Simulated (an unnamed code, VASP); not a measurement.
# B2Pb: results and run times by method

The system is a crystal of composition B2Pb. A relaxation of cell and atoms at the r²SCAN level (3 atoms, 6×6×6 k mesh) finished in 18 s in the unnamed code, on 1 thread of an AMD EPYC 9R45 (Zen 5).

Starting cell: 3 atoms, space group P6/mmm, edges of 3.069, 3.069 and 3.259 Å, angles of 90°, 90° and 120°, 8.86 Å³ per atom. Relaxation of cell and atoms, computed with the unnamed code. Settings: plane waves to 500 eV with PAW; a 6×6×6 k mesh; no spin polarisation. r²SCAN took 18 s on 1 thread of an AMD EPYC 9R45 (Zen 5). Result: relaxed volume 14.38 Å³/atom, no gap.

Starting cell: 3 atoms, space group P6/mmm, edges of 3.528, 3.528 and 3.809 Å, angles of 90°, 90° and 120°, 13.69 Å³ per atom. Relaxation of cell and atoms, run with VASP 6.6.1. Settings: plane waves to 600 eV with PAW (B, Pb_d); an 18×18×12 k mesh; no spin polarisation; PBE. Result: relaxed volume 14.08 Å³/atom, no gap.

The r²SCAN run was launched with `dft run input.yaml --threads 1 --pin off --max-ram 2560MiB --backend cpu --events-out ev --progress --plain --runs-dir out`.

Each time is the wall time of a single run on a host shared with other jobs, which makes it rough. The times of the unnamed code are those of a development build of December 2026. The results hold for the settings shown, and need not be converged.
